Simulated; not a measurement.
What PBE and PBE0 cost for C7H18AsCuN2

C7H18AsCuN2 has 29 atoms, and is taken here as neutral and with spin multiplicity 3, which need not be its ground state. A run at the PBE0-D4/def2-SVP level (279 basis functions) took 27 s, on 4 threads of an Arm Neoverse V2.

Neighbour distances include: Cu–As 2.24 Å, C–As 1.97 Å, Cu–N 2.05 Å, Cu–C 2.45 Å. Single points, computed with an electronic-structure code. Settings: def2-SVP (279 functions); unrestricted; no search from other starts. Hardware for each run: 4 threads of an Arm Neoverse V2.

Method     Energy (hartree)  Wall time  Notes
PBE-D4     −4261.53196       13 s       started from an earlier run
r²SCAN-D4  −4262.36441       32 s       started from an earlier run
PBE0-D4    −4261.64308       27 s

No ratio to PBE-D4 is drawn for r²SCAN-D4 or PBE0-D4, because of different settings or a start from an earlier run.

The PBE0-D4 run was launched with:
    dft run in.yaml --threads 4 --pin off --events-out ev --progress --plain --max-ram 6963MiB

Times are wall-clock times, each measured once on a shared host, where other jobs can slow it. The times of the program are those of a development build of December 2026. Results belong to these settings; their convergence is not shown here.
